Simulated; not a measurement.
# Timings for CHAlNNa: HF and r²SCAN

CHAlNNa (SMILES [CH]1=[N+]2[Na-][Al]12) has 5 atoms, and is taken here as neutral and with spin multiplicity 1. A run at the r²SCAN-D4/def2-SVP level (66 basis functions) needed 3.9 s, on 1 thread of an Intel Xeon at 2.5 GHz (Skylake/Cascade Lake).

Neighbour distances include: Na–Al 2.66 Å, Al–N 1.92 Å, Al–C 1.93 Å, Na–N 2.10 Å. Single points, run with an electronic-structure code. Each one ran with 1 thread of an Intel Xeon at 2.5 GHz (Skylake/Cascade Lake).

| Method | Basis | Energy (hartree) | Wall time | Notes |
| --- | --- | --- | --- | --- |
| r²SCAN-D4 | def2-SVP (66 functions) | −497.82583 | 3.9 s | no search from other starts |
| HF | STO-3G (29 functions) | −490.47856 | 0.47 s |  |

No cost ratio is given, since the runs differ in settings.

The r²SCAN-D4/def2-SVP run was launched with `dft run input.yaml --threads 1 --pin off --max-ram 2610MiB --events-out events.jsonl --progress --plain --runs-dir runs`.

Times are wall-clock times, each measured once on a host shared with other jobs, which makes it rough. The program was a development build of December 2026, and later builds may differ in speed. Unless noted, its times include a search for a lower state from other starts. Results belong to these settings; their convergence is not shown here.
